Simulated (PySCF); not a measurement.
# CClF3Li: results and run times by method

CClF3Li has 6 atoms, and is taken here with a charge of +1 and with spin multiplicity 1. A run at the PBE0-D3(BJ)/def2-TZVP level (175 basis functions) finished in 7.0 s in PySCF, on 1 thread of an Intel Xeon Platinum 8259CL (Cascade Lake). Every run below took under a minute.

Neighbour distances: C–Cl 1.72 Å, C–F 1.30 to 1.43 Å, Li–F 1.79 Å. Single points, run with PySCF 2.14.0 (with in-house routines). Settings: def2-TZVP (175 functions); density fitting. Each one ran with 1 thread of an Intel Xeon Platinum 8259CL (Cascade Lake).

| Method | Energy (hartree) | HOMO–LUMO gap (eV) | Wall time |
| --- | --- | --- | --- |
| r²SCAN-D3(BJ) | −805.13776 | 7.93 | 18 s |
| HF | −803.10235 | 13.63 | 2.3 s |
| PBE0-D3(BJ) | −804.81571 | 8.63 | 7.0 s |

No ratio to r²SCAN-D3(BJ) is drawn for PBE0-D3(BJ), since the runs differ in settings.

Each time is the wall time of a single run on a shared host, where other jobs can slow it. Results belong to these settings; their convergence is not shown here.
